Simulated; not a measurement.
# The cost of calculations on Sn31NO64

The system is a supercell of composition Sn31NO64. A run at the r²SCAN level (96 atoms, 1×1×1 k mesh) needed 5.0 s, on one NVIDIA H100 GPU and 4 threads of an AMD EPYC 7R13 (Zen 3). Every run below took under ten seconds.

Cell: 96 atoms, edges of 11.626, 11.626 and 13.654 Å, angles of 54°, 54° and 71.9°, 12.58 Å³ per atom. Single points with forces, computed with an electronic-structure code. Settings: a 1×1×1 k mesh; spin-polarised; total moment held. Each run used one NVIDIA H100 GPU and 4 threads of an AMD EPYC 7R13 (Zen 3).

| Method | Basis | Gap (eV) | Largest force (eV/Å) | Net moment (μB) | Wall time | Notes |
| --- | --- | --- | --- | --- | --- | --- |
| PBE | PAW (an earlier set), 420 eV | 0.05 | 0.036 | 1.00 | 2.7 s | started from an earlier run |
| r²SCAN | PAW (an earlier set), 500 eV | 0.11 | 0.525 | 1.00 | 5.0 s |  |

No cost ratio is given, since the runs differ in settings.

Times are wall-clock times, each measured once on a shared host, where other jobs can slow it. Other jobs may have used the GPU too. The times of the program are those of a development build of December 2026. With spin, its times can include a search for a lower state. Gaps lie between the cell's highest filled and lowest empty level on the k mesh. The results hold for the settings shown, and need not be converged.
